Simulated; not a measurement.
# The cost of calculations on C3H2F

C3H2F has 6 atoms, and is taken here as neutral and with spin multiplicity 2. A run at the CCSD(T)/def2-TZVPP level (152 basis functions) finished in 1.8 min, on 2 threads of an Arm Neoverse V2. Every run below took under five minutes.

Neighbour distances: C–F 1.26 Å, C–C 1.29 Å, C–H 1.09 to 1.10 Å. No bond of normal length joins CF and C2H2, which come within 2.50 Å. Single points, run with an electronic-structure code. Settings: def2-TZVPP (152 functions); unrestricted. Each run used 2 threads of an Arm Neoverse V2.

| Method | Energy (hartree) | Correlation energy (hartree) | Wall time | Notes |
| --- | --- | --- | --- | --- |
| PBE-D4 | −214.88200 | – | 12 s |  |
| r²SCAN-D4 | −215.01381 | – | 19 s |  |
| B3LYP-D4 | −215.14414 | – | 8.5 s |  |
| PBE0-D4 | −214.88670 | – | 9.0 s |  |
| ωB97M-V | −215.06734 | – | 25 s |  |
| CCSD(T) | −214.72918 | −0.70042 | 1.8 min | 4 frozen orbitals |

No ratio to PBE-D4 is drawn for the higher levels, because of different settings or searches for a lower state. ⟨S²⟩ of the unrestricted determinant reaches 0.90, against 0.75 for a pure spin state.

The CCSD(T) run was launched with `dft run in.yaml --threads 2 --pin off --events-out ev --progress --plain --max-ram 4352MiB`.

Each time is the wall time of a single run on a host shared with other jobs, which makes it rough. The program was a development build of December 2026, and later builds may differ in speed. Unless noted, its times include a search for a lower state from other starts. Results belong to these settings; their convergence is not shown here.
